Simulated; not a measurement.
The cost of calculations on Na8Ta8SbO23

The system is a supercell of composition Na8Ta8SbO23. A run at the HSE06 level (40 atoms, 1×1×1 shifted k mesh) took 2.9 min, on 7 threads of an Arm Neoverse V2. Every run below took under five minutes.

Starting cell: 40 atoms, edges of 7.890 Å, angles of 90°, 12.28 Å³ per atom. Relaxation of the atoms, run with an electronic-structure code. Further output: populations. Settings: plane waves to 420 eV with PAW; a 1×1×1 shifted k mesh; spin-polarised; symmetry off. PBEsol took 1.9 min on 7 threads of an Arm Neoverse V2. Result: gap 0.49 eV, net moment 1.00 μB.

Cell: 40 atoms, edges of 7.890 Å, angles of 90°, 12.28 Å³ per atom. Its atoms' positions may differ from those above. Single point with forces, populations and analysis of states, computed with an electronic-structure code. Settings: plane waves to 420 eV with PAW; a 1×1×1 shifted k mesh; spin-polarised; symmetry off. HSE06 took 2.9 min on 7 threads of an Arm Neoverse V2. Result: gap 1.48 eV, largest force 0.402 eV/Å, net moment 1.00 μB.

The HSE06 run was launched with:
    dft run in.yaml --threads 7 --pin off --max-ram 13300MiB --runs-dir r --events-out ev --progress --plain

Times are wall-clock times, each measured once on a host shared with other jobs, which makes it rough. The times of the program are those of a development build of December 2026. With spin, its times can include a search for a lower state. Gaps lie between the cell's highest filled and lowest empty level on the k mesh. The 1×1×1 mesh is coarse, and a denser one would cost more. The results hold for the settings shown, and need not be converged.
